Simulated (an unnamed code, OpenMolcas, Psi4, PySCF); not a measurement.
# AlF2: results and run times by method

AlF2 (SMILES [F][Al][F]) has 3 atoms, and is taken here as neutral and with spin multiplicity 4, which need not be its ground state. A run at the MP3/def2-TZVPP level (104 basis functions) finished in Psi4, on 1 thread of an Intel Xeon Platinum 8488C (Sapphire Rapids).

Neighbour distances: Al–F 1.65 Å. Single points, run with the unnamed code. Settings: STO-3G (19 functions); unrestricted. Each run used 1 thread of an Arm Neoverse V1.

| Method | Energy (hartree) | Correlation energy (hartree) | Wall time | Notes |
| --- | --- | --- | --- | --- |
| BLYP | −435.92378 | – | 5.7 s |  |
| PBE | −435.67192 | – | 4.8 s |  |
| r²SCAN | −435.93738 | – | 18 s |  |
| HF | −434.82705 | – | 0.38 s |  |
| B3LYP | −435.98677 | – | 2.0 s |  |
| HSE06 | −435.71955 | – | 3.3 s |  |
| ωB97M-V | −436.00991 | – | 46 s |  |
| B2PLYP | −435.64558 | – | 3.6 s | 7 frozen orbitals |
| MP2 | −434.85183 | −0.02478 | 0.62 s | 7 frozen orbitals |
| RPA@PBE | −434.98917 | −0.22691 | 9.6 s | 7 frozen orbitals |
| CCSD(T) | −434.86645 | −0.03940 | 0.76 s | 7 frozen orbitals |
| full CI | −434.87274 | – | 1.9 s | 7 frozen orbitals |

No ratio to PBE is drawn for the higher levels, because of different settings or searches for a lower state. MP2 gives 63 % of the correlation energy of CCSD(T). The T1 diagnostic reaches 0.049, so coupled cluster is less dependable here than usual.

The geometry is the same as above. Single points, run with PySCF 2.14.0. Settings: STO-6G (19 functions); unrestricted. Each run used 1 thread of an Arm Neoverse V1.

| Method | Energy (hartree) | Correlation energy (hartree) | Dipole (D) | Notes |
| --- | --- | --- | --- | --- |
| r²SCAN | −439.78382 | – | 0.17 |  |
| B3LYP | −439.82021 | – | 0.13 |  |
| B2PLYP | −439.46859 | – | – | 7 frozen orbitals |
| MP2 | −438.64498 | −0.03633 | – | 7 frozen orbitals |
| CISD | −438.67300 | −0.06435 | – | 7 frozen orbitals |
| CCSD(T) | −438.67707 | −0.06842 | – | 7 frozen orbitals |
| CCSDT | −438.67905 | −0.07040 | – | 7 frozen orbitals |

CCSDT lies 1.98 millihartree below CCSD(T). The T1 diagnostic reaches 0.066, so coupled cluster is less dependable here than usual.

The geometry is the same as above. Single points, computed with Psi4 1.11. Settings: def2-TZVPP (104 functions); unrestricted. Each one ran with 1 thread of an Intel Xeon Platinum 8488C (Sapphire Rapids).

| Method | Energy (hartree) | Correlation energy (hartree) | Dipole (D) | Notes |
| --- | --- | --- | --- | --- |
| ωB97X-V | −441.87458 | – | 1.11 |  |
| DSD-PBEP86 | −441.46518 | – | – | 7 frozen orbitals |
| MP3 | −441.22012 | −0.53267 | – | 7 frozen orbitals |

The geometry is the same as above. Single points, run with OpenMolcas 26.06. Settings: STO-3G (19 functions); unrestricted. Each one ran with 1 thread of an Arm Neoverse V2.

| Method | Energy (hartree) | Dipole (D) |
| --- | --- | --- |
| PBE | −435.67191 | 0.39 |
| r²SCAN | −435.93736 | 0.26 |
| HF | −434.82705 | 4.25 |
| B3LYP | −435.98677 | 0.29 |

The MP3/def2-TZVPP run was launched with `python alf2.py`.

Times are wall-clock times, each measured once on a shared host, where other jobs can slow it. The unnamed code was a development build of December 2026, and later builds may differ in speed. Unless noted, its times include a search for a lower state from other starts. The results hold for the settings shown, and need not be converged.
